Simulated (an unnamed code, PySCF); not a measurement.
# How long does CCSD(T) take for C2H7NSSi2?

C2H7NSSi2 (SMILES C#C[SiH](S)N[SiH3]) has 13 atoms, and is taken here as neutral and with spin multiplicity 1. A run at the CCSD(T)/def2-SVP level (131 basis functions) finished in 9.9 s in the unnamed code, on 2 threads of an Intel Xeon 6975P-C (Granite Rapids).

Neighbour distances include: Si–S 2.15 Å, Si–N 1.73 to 1.75 Å, Si–C 1.83 Å, C–C 1.22 Å. Single points, computed with the unnamed code. Each run used 2 threads of an Intel Xeon 6975P-C (Granite Rapids).

| Method | Basis | Energy (hartree) | Correlation energy (hartree) | Wall time | Notes |
| --- | --- | --- | --- | --- | --- |
| MP2 | def2-TZVPP (317 functions) | −1110.71768 | −0.93400 | 13 s | 18 frozen orbitals |
| CCSD(T) | def2-SVP (131 functions) | −1110.11473 | −0.83593 | 9.9 s | 18 frozen orbitals |

No ratio is drawn from the two times, since the runs differ in settings.

Another geometry was used too. Neighbour distances include: Si–S 2.16 Å, Si–N 1.72 to 1.74 Å, Si–C 1.85 Å, C–C 1.20 Å. NMR calculation with field gradients and fields on a grid, computed with PySCF 2.14.0 (with in-house routines). Settings: pcSseg-1 (158 functions); density fitting; PBE0. Result: mean C shielding 91.2 ppm, mean H shielding 28.53 ppm, HOMO–LUMO gap 6.93 eV.

Neighbour distances at the start include: Si–S 2.18 Å, Si–N 1.71 Å, Si–C 1.86 Å, C–C 1.18 Å. Geometry optimisation, run with the unnamed code. Settings: STO-3G (49 functions); no search from other starts. r²SCAN took 40 s on 1 thread of an AMD EPYC 7R13 (Zen 3). Result: energy −1099.41254 hartree, dipole 1.28 D.

The CCSD(T)/def2-SVP run was launched with `dft run input.yaml --threads 2 --pin off --max-ram 5220MiB --events-out events.jsonl --progress --plain --runs-dir runs`.

Each time is the wall time of a single run on a host shared with other jobs, which makes it rough. The times of the unnamed code are those of a development build of December 2026. Unless noted, its times include a search for a lower state from other starts. The results hold for the settings shown, and need not be converged.
